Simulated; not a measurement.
BeTe: results and run times by method

The system is a crystal of composition BeTe. A run at the r²SCAN level (16 atoms, 4×4×4 k mesh) took 12 min, on 1 thread of an Arm Neoverse V1.

Cell: 16 atoms, space group Pbca, edges of 6.835, 8.022 and 6.966 Å, angles of 90°, 23.87 Å³ per atom. Single points with forces and stress, run with an electronic-structure code. Settings: no spin polarisation.

Method  Basis        k mesh  Gap (eV)  Pressure (GPa)  Largest force (eV/Å)  Wall time  Hardware                    Notes
PBE     PAW, 420 eV  4×2×4   2.32      0.0             0.019                 8.7 s      4 threads, Arm Neoverse V1
r²SCAN  PAW, 500 eV  4×4×4   2.59      −0.2            0.050                 12 min     1 thread, Arm Neoverse V1   also bands on a path, DOS, populations and fields on a grid

No ratio is drawn from the two times, since the runs differ in hardware and settings.

The r²SCAN run was launched with:
    dft run input.yaml --threads 1 --pin off --max-ram 2560MiB --backend cpu --events-out ev --progress --plain --runs-dir out

Times are wall-clock times, each measured once on a shared host, where other jobs can slow it. The program was a development build of December 2026, and later builds may differ in speed. Gaps are read on the k mesh, which can miss the band edges. Results belong to these settings; their convergence is not shown here.
